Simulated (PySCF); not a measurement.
# Timings for C2ErN2: revPBE and TPSSh

C2ErN2 has 5 atoms, and is taken here with a charge of +1 and with spin multiplicity 1. A run at the TPSSh level (89 basis functions) needed 4.2 s in PySCF, on 2 threads of an Arm Neoverse V2, building on an earlier run.

Neighbour distances: Er–C 2.22 Å, C–N 1.17 Å. Single points with forces, run with PySCF 2.14.0. Settings: Er lcecp-1-SVP with ECP57, C def2-SVP, N def2-SVP (89 functions); density fitting; 11 f electrons in the core, outside the multiplicity; started from an earlier run. Each one ran with 2 threads of an Arm Neoverse V2.

| Method | Energy (hartree) | HOMO–LUMO gap (eV) | Wall time |
| --- | --- | --- | --- |
| revPBE | −223.49815 | 3.09 | 3.3 s |
| TPSSh | −223.50605 | 4.36 | 4.2 s |

No cost ratio is given, because of a start from an earlier run.

The TPSSh run was launched with `OMP_NUM_THREADS=2 python run.py`.

Each time is the wall time of a single run on a shared host, where other jobs can slow it. Results belong to these settings; their convergence is not shown here.
